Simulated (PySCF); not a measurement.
# C2H15FGe2Si3 at 2 levels of theory: results, times and hardware

C2H15FGe2Si3 (SMILES [CH3][Ge]([SiH3])([CH2][SiH3])[GeH]([F])[SiH3]) has 23 atoms, and is taken here as neutral and with spin multiplicity 1. An NMR calculation at the PBE0/pcSseg-1 level (280 basis functions) finished in 95 s in PySCF, on 1 thread of an Intel Xeon Platinum 8488C (Sapphire Rapids).

Neighbour distances include: Ge–Ge 2.47 Å, Ge–Si 2.38 Å, Ge–F 1.83 Å, Ge–C 2.00 to 2.01 Å. NMR calculation with field gradients, run with PySCF 2.14.0 (with in-house routines). Settings: pcSseg-1 (280 functions); density fitting. PBE0 took 95 s on 1 thread of an Intel Xeon Platinum 8488C (Sapphire Rapids). Result: mean C shielding 189.4 ppm, mean H shielding 28.81 ppm, HOMO–LUMO gap 6.22 eV.

The geometry is the same as above. TDDFT calculation with polarisability, computed with PySCF 2.14.0 (with in-house routines). Settings: def2-SVPD (331 functions); density fitting. KT2 (6 singlets and 2 triplets) took 2.4 min on 1 thread of an Intel Xeon Platinum 8488C (Sapphire Rapids). Result: lowest singlet excitation 4.62 eV, HOMO–LUMO gap 4.30 eV.

Times are wall-clock times, each measured once on a shared host, where other jobs can slow it. Results belong to these settings; their convergence is not shown here.
